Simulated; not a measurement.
The cost of calculations on C3H4S

C3H4S has 8 atoms, and is taken here with a charge of +1 and with spin multiplicity 2. A run at the HSE06-D3(BJ)-ATM/aug-cc-pVDZ level (132 basis functions) finished in 2.3 s, on 2 threads of an Arm Neoverse V2. Every run below took under ten seconds.

Neighbour distances: C–S 1.76 Å, C–C 1.30 Å, S–H 1.34 Å, C–H 1.09 Å. Single point, computed with an electronic-structure code. Settings: aug-cc-pVDZ (132 functions); restricted open-shell; no search from other starts. HSE06-D3(BJ)-ATM took 2.3 s on 2 threads of an Arm Neoverse V2. Result: energy −514.25322 hartree.

Another geometry was used too. Neighbour distances: C–S 1.76 Å, C–C 1.30 to 1.32 Å, S–H 1.45 Å, C–H 1.08 to 1.17 Å. The geometry need not be a minimum. Single point, run with an electronic-structure code. Settings: 6-31G* (68 functions); unrestricted; density fitting. PBE0 took 1.4 s on 2 threads of an Arm Neoverse V2. Result: energy −514.22106 hartree.

The HSE06-D3(BJ)-ATM/aug-cc-pVDZ run was launched with:
    dft run in.yaml --threads 2 --pin off --events-out ev --progress --plain --max-ram 4352MiB

Each time is the wall time of a single run on a shared host, where other jobs can slow it. The times of the program are those of a development build of December 2026. Unless noted, its times include a search for a lower state from other starts. Results belong to these settings; their convergence is not shown here.
